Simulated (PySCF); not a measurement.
# C4H8O3 at 2 levels of theory: results, times and hardware

C4H8O3 (SMILES COCCC(=O)O) has 15 atoms, and is taken here as neutral and with spin multiplicity 1. An NMR calculation at the B3LYP/pcSseg-1 level (159 basis functions) took 25 s in PySCF, on 1 thread of an Arm Neoverse N1. Every run below took under a minute.

Neighbour distances: C–O 1.20 to 1.41 Å, C–C 1.51 to 1.52 Å, O–H 0.97 Å, C–H 1.10 to 1.11 Å. NMR calculation, run with PySCF 2.14.0 (with in-house routines). Settings: pcSseg-1 (159 functions); density fitting; continuum solvent, cyclohexane. B3LYP took 25 s on 1 thread of an Arm Neoverse N1. Result: mean C shielding 92.6 ppm, mean H shielding 27.82 ppm, HOMO–LUMO gap 7.17 eV.

Another geometry was used too. Neighbour distances: C–O 1.20 to 1.41 Å, C–C 1.51 to 1.53 Å, O–H 0.97 Å, C–H 1.09 to 1.10 Å. NMR calculation, run with PySCF 2.14.0 (with in-house routines). Settings: pcSseg-1 (159 functions); density fitting. KT2 took 26 s on 1 thread of an Arm Neoverse V1. Result: mean C shielding 103.4 ppm, mean H shielding 27.91 ppm, HOMO–LUMO gap 5.23 eV.

Each time is the wall time of a single run on a shared host, where other jobs can slow it. Results belong to these settings; their convergence is not shown here.
